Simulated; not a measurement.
# CH8SSi2: results and run times by method

CH8SSi2 (SMILES [SiH3]CS[SiH3]) has 12 atoms, and is taken here as neutral and with spin multiplicity 1. A run at the CCSD(T)/def2-TZVPP level (269 basis functions) finished in 81 s, on 4 threads of an AMD EPYC 7B13 (Zen 3). Every run below took under five minutes.

Neighbour distances include: Si–S 2.13 Å, C–S 1.83 Å, Si–C 1.88 Å, Si–H 1.48 to 1.49 Å. Single points, run with an electronic-structure code. Each one ran with 4 threads of an AMD EPYC 7B13 (Zen 3).

| Method | Basis | Energy (hartree) | Correlation energy (hartree) | HOMO–LUMO gap (eV) | Dipole (D) | Wall time | Notes |
| --- | --- | --- | --- | --- | --- | --- | --- |
| LDA | def2-TZVPP (269 functions) | −1016.02412 | – | 4.57 | – | 1.4 s |  |
| revPBE-D4 | def2-TZVPP (269 functions) | −1019.97118 | – | 4.75 | – | 1.9 s |  |
| B97M-V | def2-TZVPP (269 functions) | −1019.90247 | – | 5.21 | – | 7.0 s |  |
| r²SCAN-D4 | def2-TZVPP (269 functions) | −1020.04381 | – | 5.23 | 1.21 | 4.1 s | also forces |
| HSE06-D4 | def2-TZVPP (269 functions) | −1019.69659 | – | 5.96 | – | 3.4 s |  |
| PBE0-D4 | def2-TZVPP (269 functions) | −1019.72105 | – | 6.73 | – | 3.2 s |  |
| ωB97X-V | def2-TZVPP (269 functions) | −1019.99030 | – | 11.05 | – | 7.0 s |  |
| PBE-QIDH | def2-TZVPP (269 functions) | −1019.45314 | – | – | – | 5.5 s | 16 frozen orbitals |
| MP2 | def2-QZVPP (507 functions) | −1018.67336 | −0.65745 | – | – | 18 s | 16 frozen orbitals |
| RPA@PBE | def2-TZVPP (269 functions) | −1019.05238 | −1.12710 | – | – | 4.2 s | 16 frozen orbitals |
| CCSD(T) | def2-TZVPP (269 functions) | −1018.69118 | −0.70668 | – | – | 81 s | 16 frozen orbitals |

With matching settings and hardware, PBE-QIDH/def2-TZVPP took about 3.9 times as long as LDA/def2-TZVPP, RPA@PBE/def2-TZVPP about 3.0 times and CCSD(T)/def2-TZVPP about 58 times. No ratio to LDA/def2-TZVPP is drawn for r²SCAN-D4/def2-TZVPP or MP2/def2-QZVPP, since the runs differ in settings.

The CCSD(T)/def2-TZVPP run was launched with `dft run in.yaml --threads 4 --pin off --events-out ev --progress --plain --max-ram 10444MiB`.

Each time is the wall time of a single run on a host shared with other jobs, which makes it rough. The times of the program are those of a development build of December 2026. Unless noted, its times include a search for a lower state from other starts. Results belong to these settings; their convergence is not shown here.
